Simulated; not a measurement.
# How long does HSE06 take for SrIn15O23?

The system is a supercell of composition SrIn15O23 with a charge of +1 per cell. A run at the HSE06 level (39 atoms, 1×1×1 shifted k mesh) needed 51 s, on 8 threads of an Arm Neoverse V1, building on an earlier run.

Cell: 39 atoms, edges of 8.910 Å, angles of 109.5°, 13.96 Å³ per atom. Single points with forces, run with an electronic-structure code. Settings: a 1×1×1 shifted k mesh; no spin polarisation. Each run used 8 threads of an Arm Neoverse V1.
- PBE (plane waves to 550 eV with PAW (an earlier set)): 8.0 s; gap 2.88 eV, largest force 0.025 eV/Å
- r²SCAN (plane waves to 500 eV with PAW (an earlier set)): 9.7 s; gap 3.24 eV, largest force 0.201 eV/Å
- HSE06 (plane waves to 420 eV with PAW (an earlier set); started from an earlier run; also populations and analysis of states): 51 s; gap 4.20 eV, largest force 0.336 eV/Å

No ratio to PBE is drawn for r²SCAN or HSE06, since the runs differ in settings.

The HSE06 run was launched with `dft run input.yaml --threads 8 --pin off --max-ram 19783MiB --backend cpu --events-out ev --progress --plain --runs-dir out`.

Times are wall-clock times, each measured once on a host shared with other jobs, which makes it rough. The times of the program are those of a development build of December 2026. Gaps lie between the cell's highest filled and lowest empty level on the k mesh. The 1×1×1 mesh is coarse, and a denser one would cost more. The results hold for the settings shown, and need not be converged.
